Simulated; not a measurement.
# What r²SCAN and PBE0 cost for C3H9PSi

C3H9PSi (SMILES P[SiH]1CCC1) has 14 atoms, and is taken here as neutral and with spin multiplicity 3, which need not be its ground state. A run at the PBE0/def2-SVPD level (180 basis functions) took 38 s, on 2 threads of an Intel Xeon at 2.7 GHz. Every run below took under a minute.

Neighbour distances include: Si–P 2.27 Å, Si–C 1.90 to 1.91 Å, C–C 1.56 Å, P–H 1.43 Å. Single point, computed with an electronic-structure code. Settings: def2-SVPD (180 functions); unrestricted. PBE0 took 38 s on 2 threads of an Intel Xeon at 2.7 GHz. Result: energy −749.70244 hartree.

Another geometry was used too. Neighbour distances include: Si–P 2.25 Å, Si–C 1.92 Å, C–C 1.54 Å, P–H 1.38 Å. Single point, run with an electronic-structure code. Settings: def2-SVP (123 functions); unrestricted; no search from other starts. r²SCAN-D4 took 9.0 s on 2 threads of an Intel Xeon at 2.7 GHz. Result: energy −749.94620 hartree.

The PBE0/def2-SVPD run was launched with `dft run input.yaml --threads 2 --pin off --max-ram 4350MiB --events-out events.jsonl --progress --plain --runs-dir runs`.

Each time is the wall time of a single run on a host shared with other jobs, which makes it rough. The program was a development build of December 2026, and later builds may differ in speed. Unless noted, its times include a search for a lower state from other starts. Results belong to these settings; their convergence is not shown here.
